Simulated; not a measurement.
# CH13ClSi4: results and run times by method

CH13ClSi4 has 19 atoms, and is taken here as neutral and with spin multiplicity 1. A run at the CCSD(T)/def2-TZVPP level (423 basis functions) finished in 22 s, on one NVIDIA H100 GPU and 4 threads of an AMD EPYC 7R13 (Zen 3). Every run below took under a minute.

Neighbour distances include: Si–Si 2.34 to 2.35 Å, Si–C 1.89 Å, Cl–H 1.28 Å, Si–H 1.49 to 1.50 Å. No bond of normal length joins CH12Si4 and HCl, which come within 1.96 Å. The geometry need not be a minimum. Single points, computed with an electronic-structure code.

| Method | Basis | Energy (hartree) | Correlation energy (hartree) | HOMO–LUMO gap (eV) | Wall time | Hardware | Notes |
| --- | --- | --- | --- | --- | --- | --- | --- |
| LDA | def2-TZVPP (423 functions) | −1657.55284 | – | – | 6.5 s | 1 × NVIDIA H100 + 4 threads, AMD EPYC 7R13 (Zen 3) |  |
| PBE-D4 | def2-TZVPP (423 functions) | −1663.31562 | – | – | 4.2 s | 1 × NVIDIA H100 + 4 threads, AMD EPYC 7R13 (Zen 3) |  |
| B97M-V | def2-TZVPP (423 functions) | −1663.75874 | – | – | 8.0 s | 1 × NVIDIA H100 + 4 threads, AMD EPYC 7R13 (Zen 3) |  |
| r²SCAN-D4 | def2-TZVPP (423 functions) | −1664.00328 | – | – | 12 s | 1 × NVIDIA H100 + 4 threads, AMD EPYC 7R13 (Zen 3) |  |
| HF | STO-3G (63 functions) | −1641.98635 | – | – | 0.61 s | 4 threads, AMD EPYC 7R13 (Zen 3) |  |
| B3LYP-D4 | def2-TZVPP (423 functions) | −1664.30991 | – | – | 11 s | 1 × NVIDIA H100 + 4 threads, AMD EPYC 7R13 (Zen 3) |  |
| PBE0-D4 | def2-TZVPP (423 functions) | −1663.48522 | – | 7.15 | 6.0 s | 1 × NVIDIA H100 + 4 threads, AMD EPYC 7R13 (Zen 3) |  |
| ωB97M-V | def2-TZVPP (423 functions) | −1663.99378 | – | – | 10 s | 1 × NVIDIA H100 + 4 threads, AMD EPYC 7R13 (Zen 3) |  |
| B2PLYP | def2-TZVPP (423 functions) | −1663.49321 | – | – | 12 s | 1 × NVIDIA H100 + 4 threads, AMD EPYC 7R13 (Zen 3) | 26 frozen orbitals |
| MP2 | def2-QZVPP (797 functions) | −1661.75821 | −0.97381 | – | 9.0 s | 1 × NVIDIA H100 + 4 threads, AMD EPYC 7R13 (Zen 3) | 26 frozen orbitals |
| RPA@PBE | def2-TZVPP (423 functions) | −1662.34410 | −1.70015 | – | 5.5 s | 1 × NVIDIA H100 + 4 threads, AMD EPYC 7R13 (Zen 3) | 26 frozen orbitals |
| CCSD(T) | def2-TZVPP (423 functions) | −1661.79307 | −1.05876 | – | 22 s | 1 × NVIDIA H100 + 4 threads, AMD EPYC 7R13 (Zen 3) | 26 frozen orbitals |

No ratio to PBE-D4/def2-TZVPP is drawn for the higher levels, because of different settings or a GPU on a shared host. A busy host probably lengthened the runs of LDA/def2-TZVPP and r²SCAN-D4/def2-TZVPP.

The CCSD(T)/def2-TZVPP run was launched with `dft run in.yaml --threads 4 --pin off --events-out ev --progress --plain --max-ram 66560MiB --backend cuda --devices 0, --max-vram 37GiB`.

Each time is the wall time of a single run on a shared host, where other jobs can slow it. Other jobs may have used the GPU too. The times of the program are those of a development build of December 2026. Unless noted, its times include a search for a lower state from other starts. The results hold for the settings shown, and need not be converged.
